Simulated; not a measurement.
# C5H11FO: results and run times by method

C5H11FO (SMILES CCCC(O)CF) has 18 atoms, and is taken here as neutral and with spin multiplicity 1. A run at the r²SCAN-D4/def2-SVP level (153 basis functions) took 1.6 s, on 4 threads of an Arm Neoverse V2.

Neighbour distances include: C–F 1.38 Å, C–O 1.41 Å, C–C 1.52 to 1.54 Å, O–H 0.97 Å. Single points, computed with an electronic-structure code. Hardware for each run: 4 threads of an Arm Neoverse V2.
- r²SCAN-D4 (def2-SVP, 153 functions; no search from other starts): 1.6 s; energy −371.73079 hartree
- HF (STO-3G, 46 functions): 0.16 s; energy −365.31791 hartree

No cost ratio is given, since the runs differ in settings.

The r²SCAN-D4/def2-SVP run was launched with `dft run input.yaml --threads 4 --pin off --max-ram 7830MiB --events-out events.jsonl --progress --plain --runs-dir runs`.

Times are wall-clock times, each measured once on a host shared with other jobs, which makes it rough. The times of the program are those of a development build of December 2026. Unless noted, its times include a search for a lower state from other starts. The results hold for the settings shown, and need not be converged.
